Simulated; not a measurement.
# Timings for C2H4Al2: r²SCAN, CCSD(T) and more

C2H4Al2 (SMILES [CH]1=[CH][AlH][AlH]1) has 8 atoms, and is taken here as neutral and with spin multiplicity 1. A run at the CCSD(T)/def2-TZVP level (160 basis functions) took 29 s, on 2 threads of an Intel Xeon at 2.5 GHz (Skylake/Cascade Lake). Every run below took under a minute.

Neighbour distances include: Al–Al 2.52 Å, Al–C 1.97 Å, C–C 1.37 Å, Al–H 1.60 Å. Single points, run with an electronic-structure code. Each one ran with 2 threads of an Intel Xeon at 2.5 GHz (Skylake/Cascade Lake).
- PBE0 (def2-TZVPD, 196 functions; also forces): 11 s; energy −563.12424 hartree, HOMO–LUMO gap 4.33 eV, dipole 0.25 D
- CCSD(T) (def2-TZVP, 160 functions; 12 frozen orbitals): 29 s; energy −562.38948 hartree, correlation energy −0.51016 hartree

No cost ratio is given, since the runs differ in settings.

Another geometry was used too. Neighbour distances include: Al–Al 2.49 Å, Al–C 2.03 Å, C–C 1.35 Å, Al–H 1.60 Å. Single point, run with an electronic-structure code. Settings: def2-SVP (84 functions); no search from other starts. r²SCAN-D4 took 2.8 s on 2 threads of an Intel Xeon at 2.5 GHz (Skylake/Cascade Lake). Result: energy −563.08929 hartree, HOMO–LUMO gap 3.03 eV.

The CCSD(T)/def2-TZVP run was launched with `dft run input.yaml --threads 2 --pin off --max-ram 4350MiB --events-out events.jsonl --progress --plain --runs-dir runs`.

Times are wall-clock times, each measured once on a host shared with other jobs, which makes it rough. The times of the program are those of a development build of December 2026. Unless noted, its times include a search for a lower state from other starts. Results belong to these settings; their convergence is not shown here.
